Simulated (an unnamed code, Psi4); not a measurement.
The cost of calculations on Be3O3

Be3O3 has 6 atoms, and is taken here with a charge of +1 and with spin multiplicity 2. A run at the CCSD(T)/def2-TZVPP level (150 basis functions) took 2.1 min in the unnamed code, on 4 threads of an Intel Xeon at 2.5 GHz, building on an earlier run.

Neighbour distances: Be–O 1.47 Å, Be–Be 2.23 Å. Single points, run with the unnamed code. Settings: unrestricted; no search from other starts; started from an earlier run. Hardware for each run: 4 threads of an Intel Xeon at 2.5 GHz.

Method     Basis                       Energy (hartree)  Correlation energy (hartree)  Wall time  Notes
PBE-D4     def2-TZVP (150 functions)   −269.61833        –                             7.0 s
r²SCAN-D4  def2-TZVP (150 functions)   −269.80667        –                             10 s
PBE0-D4    def2-TZVP (150 functions)   −269.60939        –                             8.5 s
CCSD(T)    def2-TZVPP (150 functions)  −269.44885        −0.89064                      2.1 min    3 frozen orbitals

No ratio to PBE-D4/def2-TZVP is drawn for r²SCAN-D4/def2-TZVP, PBE0-D4/def2-TZVP or CCSD(T)/def2-TZVPP, because of different settings or a start from an earlier run.

Another geometry was used too. Neighbour distances: Be–O 1.43 Å, Be–Be 2.27 to 2.28 Å. Single points, computed with Psi4 1.11. Settings: def2-SVP (69 functions); unrestricted.

Method   Energy (hartree)  Correlation energy (hartree)  Notes
HF       −268.16844        –                             also forces
ωB97M-V  −269.49090        –
MP2      −268.75274        −0.58430                      3 frozen orbitals
CCSD     −268.77047        −0.60203                      3 frozen orbitals

MP2 gives 97 % of the correlation energy of CCSD. The T1 diagnostic reaches 0.056, so coupled cluster is less dependable here than usual.

The CCSD(T)/def2-TZVPP run was launched with:
    dft run in.yaml --threads 4 --pin off --events-out ev --progress --plain --max-ram 3916MiB

Times are wall-clock times, each measured once on a shared host, where other jobs can slow it. The unnamed code was a development build of December 2026, and later builds may differ in speed. Results belong to these settings; their convergence is not shown here.
